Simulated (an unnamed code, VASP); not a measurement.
AgSbCl6: results and run times by method

The system is a crystal of composition AgSbCl6. A relaxation of cell and atoms at the r²SCAN+rVV10 level (8 atoms, 4×4×4 k mesh) needed 43 min in VASP, with 1 MPI rank on an Intel Xeon.

Starting cell: 8 atoms, space group Fm-3m, edges of 7.095 Å, angles of 60°, 31.56 Å³ per atom. Relaxation of cell and atoms, run with VASP 6.6.1. Settings: plane waves to 550 eV with PAW (Ag, Cl, Sb); a 4×4×4 k mesh; no spin polarisation. r²SCAN+rVV10 took 43 min with 1 MPI rank on an Intel Xeon. Result: relaxed volume 31.92 Å³/atom, no gap.

The time of r²SCAN+rVV10 includes a first relaxation with PBE, which took 6.4 min.

Starting cell: 8 atoms, space group Fm-3m, edges of 6.825 Å, angles of 60°, 28.10 Å³ per atom. Relaxation of cell and atoms, run with the unnamed code. Settings: plane waves to 420 eV with PAW; a 4×4×4 k mesh; no spin polarisation; PBEsol. Result: relaxed volume 31.56 Å³/atom, no gap.

Each step of the r²SCAN+rVV10 run was launched with:
    mpirun -np 1 vasp_std > vasp.out

Each time is the wall time of a single run on a host shared with other jobs, which makes it rough. The unnamed code was a development build of December 2026. Results belong to these settings; their convergence is not shown here.
